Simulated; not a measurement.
# COS2Te: results and run times by method

COS2Te (SMILES O=C=[Te](=S)=S) has 5 atoms, and is taken here as neutral and with spin multiplicity 1. A run at the r²SCAN-D4/def2-SVP level (90 basis functions) finished in 2.9 s, on 1 thread of an Arm Neoverse V1. Every run below took under ten seconds.

Neighbour distances: Te–S 2.26 Å, C–Te 2.44 Å, C–O 1.13 Å. Single points, computed with an electronic-structure code. Each run used 1 thread of an Arm Neoverse V1.

| Method | Basis | Energy (hartree) | Wall time | Notes |
| --- | --- | --- | --- | --- |
| r²SCAN-D4 | def2-SVP (90 functions) | −1177.34640 | 2.9 s | no search from other starts; core potential |
| HF | STO-3G (55 functions) | −7444.56019 | 3.3 s |  |

No ratio is drawn from the two times, since the runs differ in settings.

The r²SCAN-D4/def2-SVP run was launched with `dft run input.yaml --threads 1 --pin off --max-ram 2610MiB --events-out events.jsonl --progress --plain --runs-dir runs`.

Each time is the wall time of a single run on a host shared with other jobs, which makes it rough. The times of the program are those of a development build of December 2026. Unless noted, its times include a search for a lower state from other starts. The results hold for the settings shown, and need not be converged.
